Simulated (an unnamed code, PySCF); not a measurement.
# What PBE and B3LYP cost for C2H9BNP

C2H9BNP has 14 atoms, and is taken here as neutral and with spin multiplicity 1. An NMR calculation at the B3LYP/pcSseg-1 level (137 basis functions) needed 11 s in PySCF, on 1 thread of an Arm Neoverse V1.

Neighbour distances include: C–C 1.34 Å, B–N 1.40 Å, B–C 1.56 Å, P–H 1.43 Å. No bond of normal length joins C2H6BN and PH3, which come within 3.11 Å. NMR calculations, computed with PySCF 2.14.0 (with in-house routines). Settings: pcSseg-1 (137 functions); density fitting. Each one ran with 1 thread of an Arm Neoverse V1.

| Method | Mean C shielding (ppm) | Mean H shielding (ppm) | HOMO–LUMO gap (eV) | Wall time |
| --- | --- | --- | --- | --- |
| OPBE | 43.7 | 27.01 | 4.68 | 17 s |
| PBE | 32.0 | 27.03 | 4.59 | 17 s |
| B3LYP | 29.8 | 27.32 | 6.28 | 11 s |
| CAM-B3LYP | 30.3 | 27.23 | 9.17 | 15 s |
| PBE0 | 34.9 | 27.09 | 6.70 | 11 s |

On like hardware and at like settings, PBE0 took about 0.67 times as long as PBE. A ratio under one can come from fewer iterations or a quieter host.

Another geometry was used too. Neighbour distances include: C–C 1.33 Å, B–N 1.39 Å, B–C 1.56 Å, P–H 1.39 Å. No bond of normal length joins C2H6BN and PH3, which come within 2.92 Å. Single point, run with the unnamed code. Settings: def2-SVP (119 functions); no search from other starts; r²SCAN-D4. Result: energy −502.22649 hartree.

The r²SCAN-D4/def2-SVP run was launched with `dft run input.yaml --threads 2 --pin off --max-ram 4350MiB --events-out events.jsonl --progress --plain --runs-dir runs`.

Each time is the wall time of a single run on a host shared with other jobs, which makes it rough. Results belong to these settings; their convergence is not shown here.
